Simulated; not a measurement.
# How long does PBE0 take for C8H22N2O2Ti?

C8H22N2O2Ti has 35 atoms, and is taken here with a charge of +1 and with spin multiplicity 2. A run at the PBE0-D4/def2-SVP level (309 basis functions) took 24 s, on 4 threads of an AMD EPYC 7B13 (Zen 3). Every run below took under a minute.

Neighbour distances include: Ti–O 1.80 to 1.81 Å, Ti–N 1.89 to 1.90 Å, Ti–C 2.89 Å, C–O 1.40 Å. Single points, computed with an electronic-structure code. Settings: def2-SVP (309 functions); unrestricted; no search from other starts. Each run used 4 threads of an AMD EPYC 7B13 (Zen 3).
- PBE-D4 (started from an earlier run): 12 s; energy −1425.96825 hartree
- PBE0-D4: 24 s; energy −1426.01801 hartree

No cost ratio is given, since the runs differ in settings.

The PBE0-D4 run was launched with `dft run in.yaml --threads 4 --pin off --events-out ev --progress --plain --max-ram 6963MiB`.

Each time is the wall time of a single run on a shared host, where other jobs can slow it. The times of the program are those of a development build of December 2026. Results belong to these settings; their convergence is not shown here.
